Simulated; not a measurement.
# Timings for CClF2Si: PBE0, MP2 and more

CClF2Si (SMILES F[Si](F)=[C+]Cl) has 5 atoms, and is taken here with a charge of +1 and with spin multiplicity 3, which need not be its ground state. A run at the MP2/def2-TZVPP level (177 basis functions) finished in 5.1 s, on 1 thread of an Intel Xeon 6975P-C (Granite Rapids). Every run below took under ten seconds.

Neighbour distances: C–Cl 1.62 Å, Si–F 1.58 to 1.59 Å, Si–C 1.76 Å. Single points, run with an electronic-structure code. Settings: unrestricted. Each one ran with 1 thread of an Intel Xeon 6975P-C (Granite Rapids).
- PBE0 (def2-TZVPD, 206 functions; also forces): 9.3 s; energy −986.78319 hartree
- MP2 (def2-TZVPP, 177 functions; 13 frozen orbitals): 5.1 s; energy −985.91155 hartree, correlation energy −0.88170 hartree
- CCSD(T) (def2-SVP, 78 functions; 13 frozen orbitals): 8.4 s; energy −985.15917 hartree, correlation energy −0.71393 hartree

No ratio to PBE0/def2-TZVPD is drawn for MP2/def2-TZVPP or CCSD(T)/def2-SVP, since the runs differ in settings.

The MP2/def2-TZVPP run was launched with `dft run input.yaml --threads 1 --pin off --max-ram 2610MiB --events-out events.jsonl --progress --plain --runs-dir runs`.

Times are wall-clock times, each measured once on a host shared with other jobs, which makes it rough. The program was a development build of December 2026, and later builds may differ in speed. Unless noted, its times include a search for a lower state from other starts. Results belong to these settings; their convergence is not shown here.
